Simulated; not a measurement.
# Sc2S3 at 4 levels of theory: results, times and hardware

The system is a crystal of composition Sc2S3. A run at the HSE06 level (10 atoms, 4×4×4 k mesh) needed 2.1 min, on 8 threads of an Arm Neoverse V2. Every run below took under five minutes.

Cell: 10 atoms, space group C2/m, edges of 6.394, 6.394 and 6.371 Å, angles of 99.6°, 99.6° and 119.9°, 21.27 Å³ per atom. Single points with forces, stress and bands on a path, computed with an electronic-structure code. Settings: no spin polarisation. Hardware for each run: 8 threads of an Arm Neoverse V2.

| Method | Basis | k mesh | Gap (eV) | Pressure (GPa) | Largest force (eV/Å) | Wall time | Notes |
| --- | --- | --- | --- | --- | --- | --- | --- |
| PBE | PAW, 420 eV | 6×6×4 | 0.97 | 0.5 | 0.044 | 6.6 s |  |
| r²SCAN | PAW, 500 eV | 6×6×4 | 1.31 | 0.0 | 0.004 | 11 s |  |
| HSE06 | PAW, 420 eV | 4×4×4 | 1.91 | −0.4 | 0.074 | 2.1 min |  |
| PBE0 | PAW, 420 eV | 4×4×4 | 2.59 | −0.4 | 0.076 | 2.2 min | also fields on a grid |

No ratio to PBE is drawn for r²SCAN, HSE06 or PBE0, since the runs differ in settings.

Starting cell: 10 atoms, space group C2/m, edges of 6.404, 6.404 and 6.379 Å, angles of 99.6°, 99.6° and 119.9°, 21.36 Å³ per atom. Relaxations of cell and atoms, run with an electronic-structure code. Settings: a 6×6×6 k mesh; no spin polarisation.

| Method | Basis | Relaxed volume (Å³/atom) | Gap (eV) | Wall time | Hardware |
| --- | --- | --- | --- | --- | --- |
| PBE | PAW, 420 eV | 21.42 | 0.99 | 3.0 min | 1 thread, Arm Neoverse V2 |
| r²SCAN | PAW, 500 eV | 21.27 | 1.31 | 99 s | 4 threads, Arm Neoverse V1 |

No ratio is drawn from the two times, since the runs differ in hardware and settings.

The HSE06 run was launched with `dft run input.yaml --threads 8 --pin off --max-ram 11059MiB --backend cpu --events-out ev --progress --plain --runs-dir out`.

Times are wall-clock times, each measured once on a shared host, where other jobs can slow it. The program was a development build of December 2026, and later builds may differ in speed. Gaps are read on the k mesh, which can miss the band edges. Results belong to these settings; their convergence is not shown here.
